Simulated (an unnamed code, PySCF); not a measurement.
# C3H4F2 at 6 levels of theory: results, times and hardware

C3H4F2 (SMILES C=C(F)CF) has 9 atoms, and is taken here as neutral and with spin multiplicity 1. An NMR calculation at the B3LYP/pcSseg-2 level (236 basis functions) took 28 s in PySCF, on 1 thread of an Arm Neoverse V2.

Neighbour distances: C–F 1.34 to 1.36 Å, C–C 1.33 to 1.49 Å, C–H 1.09 to 1.11 Å. NMR calculations, run with PySCF 2.14.0 (with in-house routines). Settings: pcSseg-2 (236 functions); density fitting. Hardware for each run: 1 thread of an Arm Neoverse V2.
- OPBE: 32 s; mean C shielding 70.5 ppm, mean H shielding 26.38 ppm, HOMO–LUMO gap 5.62 eV
- PBE: 29 s; mean C shielding 61.6 ppm, mean H shielding 26.33 ppm, HOMO–LUMO gap 5.55 eV
- B3LYP: 28 s; mean C shielding 60.9 ppm, mean H shielding 26.55 ppm, HOMO–LUMO gap 7.29 eV
- PBE0: 34 s; mean C shielding 66.4 ppm, mean H shielding 26.41 ppm, HOMO–LUMO gap 7.78 eV
- mPW1PW91: 29 s; mean C shielding 65.7 ppm, mean H shielding 26.47 ppm, HOMO–LUMO gap 7.78 eV

With matching settings and hardware, PBE0 took about 1.2 times as long as PBE.

Another geometry was used too. Neighbour distances: C–F 1.35 to 1.37 Å, C–C 1.32 to 1.50 Å, C–H 1.07 to 1.10 Å. Single point, run with the unnamed code. Settings: def2-SVP (90 functions); no search from other starts; r²SCAN-D4 on 1 thread of an Arm Neoverse V1. Result: energy −315.97373 hartree.

The r²SCAN-D4/def2-SVP run was launched with `dft run input.yaml --threads 1 --pin off --max-ram 2610MiB --events-out events.jsonl --progress --plain --runs-dir runs`.

Times are wall-clock times, each measured once on a shared host, where other jobs can slow it. The unnamed code was a development build of December 2026. The results hold for the settings shown, and need not be converged.
